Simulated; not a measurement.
# TiIn26P27 at 3 levels of theory: results, times and hardware

The system is a supercell of composition TiIn26P27 with a charge of −1 per cell. A run at the HSE06 level (54 atoms, 1×1×1 shifted k mesh) finished in 58 s, on one NVIDIA H100 GPU and 2 threads of an AMD EPYC 7R13 (Zen 3), building on an earlier run. Every run below took under a minute.

Cell: 54 atoms, edges of 12.533 Å, angles of 60°, 25.78 Å³ per atom. Single points with forces, run with an electronic-structure code. Settings: no spin polarisation. Each one ran with one NVIDIA H100 GPU and 2 threads of an AMD EPYC 7R13 (Zen 3).
- PBE (plane waves to 420 eV with PAW (an earlier set); 2×2×2 shifted mesh; started from an earlier run; also populations and analysis of states): 11 s; gap 0.01 eV, largest force 0.018 eV/Å
- r²SCAN (plane waves to 500 eV with PAW (an earlier set); 2×2×2 shifted mesh): 6.8 s; no gap, largest force 0.211 eV/Å
- HSE06 (plane waves to 420 eV with PAW (an earlier set); 1×1×1 shifted mesh; started from an earlier run; also populations and analysis of states): 58 s; largest force 0.545 eV/Å

No ratio to PBE is drawn for r²SCAN or HSE06, since the runs differ in settings. At one k point in this cell, the results of HSE06 may be off.

Times are wall-clock times, each measured once on a host shared with other jobs, which makes it rough. Other jobs may have used the GPU too. The program was a development build of December 2026, and later builds may differ in speed. Gaps lie between the cell's highest filled and lowest empty level on the k mesh. The results hold for the settings shown, and need not be converged.
